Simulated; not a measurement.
# The cost of calculations on Si2NH7O3

Si2NH7O3 has 13 atoms, and is taken here as neutral and with spin multiplicity 3, which need not be its ground state. A run at the PBE0-D4/def2-TZVP level (240 basis functions) finished in 12 s, on 2 threads of an AMD EPYC 7R13 (Zen 3). Every run below took under a minute.

Neighbour distances include: Si–O 1.65 to 1.66 Å, Si–N 1.72 to 1.74 Å, Si–H 1.49 to 1.50 Å, O–H 0.96 Å. Single points, computed with an electronic-structure code. Settings: def2-TZVP (240 functions); unrestricted; no search from other starts. Hardware for each run: 2 threads of an AMD EPYC 7R13 (Zen 3).
- PBE-D4 (started from an earlier run): 7.0 s; energy −863.17608 hartree
- r²SCAN-D4 (started from an earlier run): 13 s; energy −863.58440 hartree
- PBE0-D4: 12 s; energy −863.22203 hartree

No ratio to PBE-D4 is drawn for r²SCAN-D4 or PBE0-D4, because of different settings or a start from an earlier run.

The PBE0-D4 run was launched with `dft run in.yaml --threads 2 --pin off --events-out ev --progress --plain --max-ram 20480MiB --backend cpu`.

Times are wall-clock times, each measured once on a shared host, where other jobs can slow it. The program was a development build of December 2026, and later builds may differ in speed. Results belong to these settings; their convergence is not shown here.
